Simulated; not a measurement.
# What PBEsol and r²SCAN cost for LuLa3As4

The system is a crystal of composition LuLa3As4. A relaxation of cell and atoms at the r²SCAN+rVV10 level (8 atoms, 4×4×4 k mesh) finished in 46 s, on 4 threads of an Arm Neoverse V2. Every run below took under ten minutes.

Starting cell: 8 atoms, space group I-43m, edges of 6.363 Å, angles of 109.5°, 24.79 Å³ per atom. Relaxation of cell and atoms, computed with an electronic-structure code. Further output: fields on a grid. Settings: plane waves to 500 eV with PAW; a 4×4×4 k mesh; no spin polarisation. r²SCAN+rVV10 took 46 s on 4 threads of an Arm Neoverse V2. Result: relaxed volume 25.76 Å³/atom, gap 0.11 eV.

Starting cell: 8 atoms, edges of 6.317, 6.355 and 6.366 Å, angles of 110.3°, 109.6° and 109.2°, 24.39 Å³ per atom. Relaxation of cell and atoms, computed with an electronic-structure code. Settings: plane waves to 420 eV with PAW; a 4×4×4 k mesh; no spin polarisation. PBEsol took 6.0 min on 4 threads of an Arm Neoverse V2. Result: relaxed volume 26.97 Å³/atom, no gap.

The r²SCAN+rVV10 run was launched with `dft run input.yaml --threads 4 --pin off --max-ram 4608MiB --backend cpu --events-out ev --progress --plain --runs-dir out`.

Times are wall-clock times, each measured once on a host shared with other jobs, which makes it rough. The times of the program are those of a development build of December 2026. Gaps are read on the k mesh, which can miss the band edges. Results belong to these settings; their convergence is not shown here.
